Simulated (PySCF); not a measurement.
# How long does B3LYP take for C10H11BGeO2?

C10H11BGeO2 (SMILES OB(O)c1cccc2[c]([GeH3])ccc-2c1) has 25 atoms, and is taken here as neutral and with spin multiplicity 1. A run at the B3LYP/6-31G* level (236 basis functions) finished in 30 s in PySCF, on 1 thread of an AMD EPYC 7B13 (Zen 3).

Neighbour distances include: Ge–C 1.93 Å, B–O 1.36 Å, C–C 1.38 to 1.48 Å, B–C 1.58 Å. NMR calculation with field gradients, run with PySCF 2.14.0 (with in-house routines). Settings: 6-31G* (236 functions); density fitting. mPW1PW91 took 71 s on 1 thread of an AMD EPYC 7B13 (Zen 3). Result: mean C shielding 66.7 ppm, mean H shielding 26.11 ppm, HOMO–LUMO gap 3.75 eV.

The geometry is the same as above. Single point, run with PySCF 2.14.0 (with in-house routines). Settings: 6-31G* (236 functions); density fitting. B3LYP took 30 s on 1 thread of an AMD EPYC 7B13 (Zen 3). Result: energy −2639.79025 hartree, HOMO–LUMO gap 3.43 eV, dipole 4.80 D.

Each time is the wall time of a single run on a host shared with other jobs, which makes it rough. Results belong to these settings; their convergence is not shown here.
